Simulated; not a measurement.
# Timings for CH5FNSi: r²SCAN and PBE0

CH5FNSi (SMILES C[Si](=[NH2+])F) has 9 atoms, and is taken here with a charge of +1 and with spin multiplicity 3, which need not be its ground state. A run at the PBE0/def2-TZVPD level (202 basis functions) finished in 19 s, on 2 threads of an AMD EPYC 7R43 (Zen 3).

Neighbour distances include: Si–F 1.58 Å, Si–N 1.65 Å, Si–C 1.82 Å, N–H 1.02 Å. Single point, computed with an electronic-structure code. Settings: def2-TZVPD (202 functions); unrestricted. PBE0 took 19 s on 2 threads of an AMD EPYC 7R43 (Zen 3). Result: energy −484.57858 hartree.

Another geometry was used too. Neighbour distances include: Si–F 1.58 Å, Si–N 1.67 Å, Si–C 1.86 Å, N–H 1.01 to 1.02 Å. Single point, computed with an electronic-structure code. Settings: def2-SVP (85 functions); unrestricted; no search from other starts. r²SCAN-D4 took 3.6 s on 2 threads of an AMD EPYC 7R43 (Zen 3). Result: energy −484.44468 hartree.

The PBE0/def2-TZVPD run was launched with `dft run input.yaml --threads 2 --pin off --max-ram 4350MiB --events-out events.jsonl --progress --plain --runs-dir runs`.

Each time is the wall time of a single run on a host shared with other jobs, which makes it rough. The times of the program are those of a development build of December 2026. Unless noted, its times include a search for a lower state from other starts. Results belong to these settings; their convergence is not shown here.
